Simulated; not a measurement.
What PBE and CCSD(T) cost for In4

In4 has 4 atoms, and is taken here with a charge of −1 and with spin multiplicity 4, which need not be its ground state. A run at the CCSD(T)/def2-SVPD level (128 basis functions) needed 2.0 min, on 4 threads of an Arm Neoverse V1, building on an earlier run. Every run below took under five minutes.

Neighbour distances: In–In 2.98 to 3.05 Å. Single points, computed with an electronic-structure code. Settings: unrestricted; no search from other starts. Each run used 4 threads of an Arm Neoverse V1.

Method     Basis                       Energy (hartree)  Correlation energy (hartree)  Wall time  Notes
LDA        def2-TZVPD (224 functions)  −759.45413        –                             3.0 s      core potential; started from an earlier run
PBE-D4     def2-TZVPD (224 functions)  −760.71583        –                             8.0 s      core potential; started from an earlier run
r²SCAN-D4  def2-TZVPD (224 functions)  −760.97481        –                             19 s       core potential; started from an earlier run
HF         STO-3G (108 functions)      −22731.27573      –                             12 s
PBE0-D4    def2-TZVPD (224 functions)  −760.69342        –                             17 s       core potential; started from an earlier run
ωB97X-V    def2-TZVPD (224 functions)  −760.55060        –                             1.9 min    core potential; started from an earlier run
MP2        def2-TZVPD (224 functions)  −758.08387        −1.13283                      23 s       16 frozen orbitals; core potential; started from an earlier run
CCSD(T)    def2-SVPD (128 functions)   −757.31708        −0.38314                      2.0 min    16 frozen orbitals; core potential; started from an earlier run

No ratio to PBE-D4/def2-TZVPD is drawn for the higher levels, because of different settings or a start from an earlier run. The highest filled level lies above zero in at least one run, where the extra charge is then held only by the finite basis. ⟨S²⟩ of the unrestricted determinant reaches 4.26, against 3.75 for a pure spin state.

The CCSD(T)/def2-SVPD run was launched with:
    dft run in.yaml --threads 4 --pin off --events-out ev --progress --plain --max-ram 4787MiB

Each time is the wall time of a single run on a host shared with other jobs, which makes it rough. The times of the program are those of a development build of December 2026. Results belong to these settings; their convergence is not shown here.
